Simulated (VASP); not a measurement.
# Timings for Na4BaO3: PBE and r²SCAN

The system is a crystal of composition Na4BaO3. A run at the r²SCAN level (8 atoms, 8×8×4 k mesh) needed 9.6 min in VASP, with 1 MPI rank on an Intel Xeon. Every run below took under ten minutes.

Cell: 8 atoms, space group P4/mmm, edges of 3.740, 3.740 and 8.885 Å, angles of 90°, 15.54 Å³ per atom. Single points with forces and stress, run with VASP 6.6.1. Settings: an 8×8×4 k mesh; no spin polarisation. Each run used 1 MPI rank on an Intel Xeon.
- PBE (plane waves to 600 eV with PAW (Ba_sv, Na_pv, O)): 3.4 min; gap 2.14 eV, pressure 0.4 GPa, largest force 0.030 eV/Å
- r²SCAN (plane waves to 660 eV with PAW (Ba_sv, Na_pv, O)): 9.6 min; gap 2.70 eV, pressure −2.4 GPa, largest force 0.194 eV/Å

No cost ratio is given, since the runs differ in settings. The time of r²SCAN includes a first step with PBE, which took 3.1 min.

Each step of the r²SCAN run was launched with `mpirun -np 1 vasp_std > vasp.out`.

Times are wall-clock times, each measured once on a host shared with other jobs, which makes it rough. Gaps are read on the k mesh, which can miss the band edges. Results belong to these settings; their convergence is not shown here.
